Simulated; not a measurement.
# LiHCl: results and run times by method

LiHCl has 3 atoms, and is taken here with a charge of −1 and with spin multiplicity 1. A run at the CCSD(T)/def2-TZVPD level (67 basis functions) finished in 4.5 s, on 1 thread of an Arm Neoverse V1. Every run below took under ten seconds.

Neighbour distances: Li–Cl 1.89 Å. No bond of normal length joins LiCl and H, which come within 2.50 Å. Single points with forces, computed with an electronic-structure code. Settings: aug-cc-pVTZ (119 functions).

| Method | Energy (hartree) | Wall time | Hardware |
| --- | --- | --- | --- |
| HF | −467.60842 | 0.81 s | 1 thread, Arm Neoverse V1 |
| PBE0-D4 | −468.24172 | 3.9 s | 1 thread, Arm Neoverse N1 |

No ratio is drawn from the two times, since the runs differ in hardware.

Another geometry was used too. Neighbour distances: Li–Cl 2.51 Å. No bond of normal length joins H and LiCl, which come within 3.67 Å. Single point with forces, run with an electronic-structure code. Settings: def2-TZVPD (67 functions). CCSD(T) took 4.5 s on 1 thread of an Arm Neoverse V1. Result: energy −467.85888 hartree, correlation energy −0.29835 hartree.

The CCSD(T)/def2-TZVPD run was launched with `dft run input.yaml --threads 1 --pin off --max-ram 2560MiB --backend cpu --events-out ev --progress --plain --runs-dir out`.

Times are wall-clock times, each measured once on a host shared with other jobs, which makes it rough. The program was a development build of December 2026, and later builds may differ in speed. Unless noted, its times include a search for a lower state from other starts. Results belong to these settings; their convergence is not shown here.
